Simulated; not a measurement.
# How long does CCSD(T) take for Sn4H2?

Sn4H2 has 6 atoms, and is taken here as neutral and with spin multiplicity 1. A run at the CCSD(T)/def2-SVP level (114 basis functions) needed 24 s, on 4 threads of an Arm Neoverse V1, building on an earlier run. Every run below took under a minute.

Neighbour distances: Sn–Sn 2.86 to 3.01 Å, Sn–H 1.83 to 1.91 Å. Single points, computed with an electronic-structure code. Settings: no search from other starts; core potential; started from an earlier run. Each one ran with 4 threads of an Arm Neoverse V1.

| Method | Basis | Energy (hartree) | Correlation energy (hartree) | HOMO–LUMO gap (eV) | Wall time | Notes |
| --- | --- | --- | --- | --- | --- | --- |
| LDA | def2-TZVP (212 functions) | −857.15958 | – | 1.48 | 1.6 s |  |
| PBE-D4 | def2-TZVP (212 functions) | −858.49897 | – | 1.52 | 2.9 s |  |
| r²SCAN-D4 | def2-TZVP (212 functions) | −858.80842 | – | 1.76 | 6.0 s |  |
| HSE06-D4 | def2-TZVP (212 functions) | −858.51325 | – | 2.19 | 5.0 s |  |
| PBE0-D4 | def2-TZVP (212 functions) | −858.51808 | – | 2.90 | 7.0 s |  |
| PBE-QIDH | def2-TZVP (212 functions) | −857.70731 | – | – | 11 s | 16 frozen orbitals |
| MP2 | def2-TZVP (212 functions) | −855.88573 | −1.28115 | – | 6.0 s | 16 frozen orbitals |
| RPA@PBE | def2-TZVP (212 functions) | −856.26846 | −1.73168 | – | 11 s | 16 frozen orbitals |
| CCSD(T) | def2-SVP (114 functions) | −855.05038 | −0.47120 | – | 24 s | 16 frozen orbitals |

No ratio to PBE-D4/def2-TZVP is drawn for the higher levels, because of different settings or a start from an earlier run.

The CCSD(T)/def2-SVP run was launched with `dft run in.yaml --threads 4 --pin off --events-out ev --progress --plain --max-ram 4787MiB`.

Times are wall-clock times, each measured once on a host shared with other jobs, which makes it rough. The times of the program are those of a development build of December 2026. The results hold for the settings shown, and need not be converged.
